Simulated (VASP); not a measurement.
# What PBE and r²SCAN cost for K3Pt

The system is a periodic cell of composition K3Pt. A run at the r²SCAN level (4 atoms, 7×7×7 k mesh) needed 7.2 min in VASP, with 1 MPI rank on an Intel Xeon Platinum 8375C (Ice Lake).

Starting cell: 8 atoms, space group P1, edges of 5.132, 5.170 and 10.276 Å, angles of 90.2°, 91.2° and 89.5°, 34.08 Å³ per atom. Relaxation of cell and atoms, run with VASP 6.6.1. Settings: plane waves to 500 eV with PAW (K_sv, Pt); a 4×4×2 k mesh; no spin polarisation. PBE took 31 min with 1 MPI rank on an AMD EPYC (Zen 5). Result: relaxed volume 35.53 Å³/atom, no gap.

Another cell: 4 atoms, space group Pm-3m, edges of 5.062 Å, angles of 90°, 32.44 Å³ per atom. Single point, run with VASP 6.6.1. Settings: plane waves to 550 eV with PAW (K_sv, Pt); a 7×7×7 k mesh; no spin polarisation. r²SCAN took 7.2 min with 1 MPI rank on an Intel Xeon Platinum 8375C (Ice Lake). Result: no gap, pressure 0.6 GPa.

The time of r²SCAN includes a first step with PBE, which took 1.7 min.

Each step of the r²SCAN run was launched with `mpirun -np 1 vasp_std > vasp.out`.

Each time is the wall time of a single run on a host shared with other jobs, which makes it rough. Results belong to these settings; their convergence is not shown here.
